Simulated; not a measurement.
# B11 at 9 levels of theory: results, times and hardware

B11 has 11 atoms, and is taken here as neutral and with spin multiplicity 2. A run at the CCSD(T)/def2-SVP level (154 basis functions) took 2.3 min, on 4 threads of an Arm Neoverse V1, building on an earlier run. Every run below took under five minutes.

Neighbour distances: B–B 1.59 to 1.97 Å. Single points, computed with an electronic-structure code. Settings: unrestricted. Each run used 4 threads of an Arm Neoverse V1.

| Method | Basis | Energy (hartree) | Correlation energy (hartree) | Wall time | Notes |
| --- | --- | --- | --- | --- | --- |
| PBE-D4 | def2-TZVP (341 functions) | −272.71954 | – | 15 s | no search from other starts; started from an earlier run |
| r²SCAN-D4 | def2-TZVP (341 functions) | −272.95650 | – | 26 s | no search from other starts; started from an earlier run |
| HF | 6-31G (99 functions) | −270.93753 | – | 2.2 s | no search from other starts |
| B3LYP-D4 | 6-31G (99 functions) | −272.95276 | – | 3.6 s | no search from other starts |
| PBE0-D4 | def2-TZVP (341 functions) | −272.74919 | – | 32 s | no search from other starts; started from an earlier run |
| ωB97M-V | def2-TZVP (341 functions) | −272.98697 | – | 60 s | no search from other starts; started from an earlier run |
| MP2 | def2-TZVP (341 functions) | −272.23786 | −1.07935 | 35 s | 11 frozen orbitals; no search from other starts; started from an earlier run |
| RPA@PBE0 | 6-31++G** (198 functions) | −272.48576 | −1.44046 | 19 s | no frozen orbitals; density fitting |
| CCSD(T) | def2-SVP (154 functions) | −271.89900 | −1.02175 | 2.3 min | 11 frozen orbitals; no search from other starts; started from an earlier run |

At the same numerical settings on the same kind of machine, B3LYP-D4/6-31G took about 1.6 times as long as HF/6-31G. No ratio to HF/6-31G is drawn for the other higher levels, since the runs differ in settings. ⟨S²⟩ of the unrestricted determinant reaches 1.27, against 0.75 for a pure spin state.

The CCSD(T)/def2-SVP run was launched with `dft run in.yaml --threads 4 --pin off --events-out ev --progress --plain --max-ram 6963MiB`.

Times are wall-clock times, each measured once on a host shared with other jobs, which makes it rough. The times of the program are those of a development build of December 2026. Unless noted, its times include a search for a lower state from other starts. The results hold for the settings shown, and need not be converged.
